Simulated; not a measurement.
# Co16F at 3 levels of theory: results, times and hardware

The system is a slab of composition Co16F. A run at the r²SCAN level (17 atoms, 6×6×1 k mesh) took 37 s, on one NVIDIA H100 GPU and 2 threads of an AMD EPYC 7R13 (Zen 3). Every run below took under a minute.

Cell: 17 atoms, edges of 5.020, 5.020 and 22.607 Å, angles of 90°, 90° and 60°. Single points with forces, run with an electronic-structure code. Settings: a 6×6×1 k mesh; spin-polarised. Each one ran with one NVIDIA H100 GPU and 2 threads of an AMD EPYC 7R13 (Zen 3).

| Method | Basis | Gap (eV) | Largest force (eV/Å) | Net moment (μB) | Wall time |
| --- | --- | --- | --- | --- | --- |
| PBE | PAW, 420 eV | none | 0.721 | 27.98 | 43 s |
| RPBE | PAW, 420 eV | none | 0.735 | 28.06 | 30 s |
| r²SCAN | PAW, 500 eV | none | – | 29.66 | 37 s |

No ratio to PBE is drawn for r²SCAN, since the runs differ in settings. The forces show that the atoms are well away from equilibrium.

Each time is the wall time of a single run on a host shared with other jobs, which makes it rough. Other jobs may have used the GPU too. The times of the program are those of a development build of December 2026. Results belong to these settings; their convergence is not shown here.
